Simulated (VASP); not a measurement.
# What LDA and r²SCAN cost for Fe3Ga

The system is a crystal of composition Fe3Ga. A relaxation of cell and atoms at the r²SCAN level (4 atoms, 6×6×6 k mesh) finished in 8.6 min in VASP, with 1 MPI rank on an Intel Xeon.

Starting cell: 4 atoms, space group Pm-3m, edges of 3.701 Å, angles of 90°, 12.67 Å³ per atom. Relaxations of cell and atoms, run with VASP 6.6.1. Further output: populations. Settings: spin-polarised.

| Method | Basis | k mesh | Relaxed volume (Å³/atom) | Gap (eV) | Net moment (μB) | Wall time | Hardware |
| --- | --- | --- | --- | --- | --- | --- | --- |
| LDA | PAW (Fe, Ga_d), 600 eV | 6×6×6 | 11.09 | none | 6.02 | 2.6 min | 1 MPI rank, AMD EPYC (Zen 5) |
| PBEsol | PAW (Fe, Ga_d), 600 eV | 13×13×13 | 11.66 | none | 6.85 | 7.5 min | 1 MPI rank, AMD EPYC (Zen 5) |
| r²SCAN | PAW (Fe, Ga_d), 660 eV | 6×6×6 | 12.09 | none | 7.35 | 8.6 min | 1 MPI rank, Intel Xeon |

No ratio to LDA is drawn for r²SCAN, since the runs differ in hardware and settings. The time of r²SCAN includes a first relaxation with PBE, which took 3.0 min.

Each step of the r²SCAN run was launched with `mpirun -np 1 vasp_std > vasp.out`.

Times are wall-clock times, each measured once on a shared host, where other jobs can slow it. The results hold for the settings shown, and need not be converged.
